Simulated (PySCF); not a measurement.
# Timings for C2H2ClF3: KT3, PBE0 and more

C2H2ClF3 (SMILES FCC(F)(F)Cl) has 8 atoms, and is taken here as neutral and with spin multiplicity 1. An NMR calculation at the PBE0/pcSseg-2 level (251 basis functions) took 18 s in PySCF, on 1 thread of an AMD EPYC 9R45 (Zen 5).

Neighbour distances: C–Cl 1.78 Å, C–F 1.33 to 1.37 Å, C–C 1.52 Å, C–H 1.09 Å. NMR calculations, computed with PySCF 2.14.0 (with in-house routines). Settings: pcSseg-2 (251 functions); density fitting. Each one ran with 1 thread of an AMD EPYC 9R45 (Zen 5).

| Method | Mean C shielding (ppm) | Mean H shielding (ppm) | HOMO–LUMO gap (eV) | Wall time | Notes |
| --- | --- | --- | --- | --- | --- |
| KT3 | 70.1 | 26.99 | 7.25 | 20 s |  |
| B97-2 | 72.3 | 27.06 | 9.45 | 14 s |  |
| PBE0 | 71.9 | 26.95 | 9.79 | 18 s | also field gradients and fields on a grid |
| ωB97X-D | 72.1 | 27.08 | 13.58 | 19 s |  |

At the same numerical settings on the same kind of machine, ωB97X-D took about as long as KT3. No ratio to KT3 is drawn for PBE0, since the runs differ in settings.

Each time is the wall time of a single run on a host shared with other jobs, which makes it rough. Results belong to these settings; their convergence is not shown here.
